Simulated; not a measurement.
# What LDA and HSE06 cost for SnGe15

The system is a supercell of composition SnGe15. A run at the HSE06+SOC level (16 atoms, 2×2×2 k mesh) took 4.6 min, on 16 threads of an AMD EPYC 7R43 (Zen 3). Every run below took under five minutes.

Starting cell: 16 atoms, edges of 8.061 Å, angles of 60°, 23.15 Å³ per atom. Relaxations of cell and atoms, run with an electronic-structure code. Settings: a 4×4×4 shifted k mesh; no spin polarisation.

| Method | Basis | Relaxed volume (Å³/atom) | Gap (eV) | Wall time | Hardware |
| --- | --- | --- | --- | --- | --- |
| LDA | PAW, 420 eV | 22.90 | 0.08 | 89 s | 8 threads, Arm Neoverse N1 |
| r²SCAN | PAW, 500 eV | 23.60 | 0.39 | 2.2 min | 8 threads, Intel Xeon at 2.5 GHz (Skylake/Cascade Lake) |

No cost ratio is given, since the runs differ in hardware and settings.

Another structure of this composition: 16 atoms, edges of 8.075 Å, angles of 60°, 23.27 Å³ per atom. Single point with analysis of states, computed with an electronic-structure code. Settings: plane waves to 420 eV with fully relativistic PAW; a 2×2×2 k mesh; noncollinear spin. HSE06+SOC took 4.6 min on 16 threads of an AMD EPYC 7R43 (Zen 3). Result: gap 0.37 eV.

The HSE06+SOC run was launched with `dft run input.yaml --threads 16 --pin off --max-ram 40960MiB --backend cpu --events-out ev --progress --plain --runs-dir out`.

Times are wall-clock times, each measured once on a shared host, where other jobs can slow it. The program was a development build of December 2026, and later builds may differ in speed. With spin, its times can include a search for a lower state. Gaps lie between the cell's highest filled and lowest empty level on the k mesh. The results hold for the settings shown, and need not be converged.
